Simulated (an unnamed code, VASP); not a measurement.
# The cost of calculations on CaTiN2

The system is a crystal of composition CaTiN2. A relaxation of cell and atoms at the r²SCAN+rVV10 level (8 atoms, 12×12×2 k mesh) needed 60 min in VASP, with 1 MPI rank on an AMD EPYC (Zen 5).

Starting cell: 8 atoms, space group P6_3/mmc, edges of 3.089, 3.089 and 10.874 Å, angles of 90°, 90° and 120°, 11.23 Å³ per atom. Relaxation of cell and atoms, computed with VASP 6.6.1. Settings: plane waves to 660 eV with PAW (Ca_sv, N, Ti_sv); a 12×12×2 k mesh; no spin polarisation. r²SCAN+rVV10 took 60 min with 1 MPI rank on an AMD EPYC (Zen 5). Result: relaxed volume 11.47 Å³/atom, gap 0.47 eV.

The time of r²SCAN+rVV10 includes a first relaxation with PBE, which took 11 min.

Starting cell: 8 atoms, space group P1, edges of 3.116, 3.085 and 10.862 Å, angles of 90°, 89.6° and 120.6°, 11.24 Å³ per atom. Relaxation of cell and atoms, run with the unnamed code. Settings: plane waves to 420 eV with PAW; a 6×6×2 k mesh; no spin polarisation; PBEsol. Result: relaxed volume 11.28 Å³/atom, gap 0.26 eV.

Each step of the r²SCAN+rVV10 run was launched with `mpirun -np 1 vasp_std > vasp.out`.

Times are wall-clock times, each measured once on a host shared with other jobs, which makes it rough. Gaps are read on the k mesh, which can miss the band edges. Results belong to these settings; their convergence is not shown here.
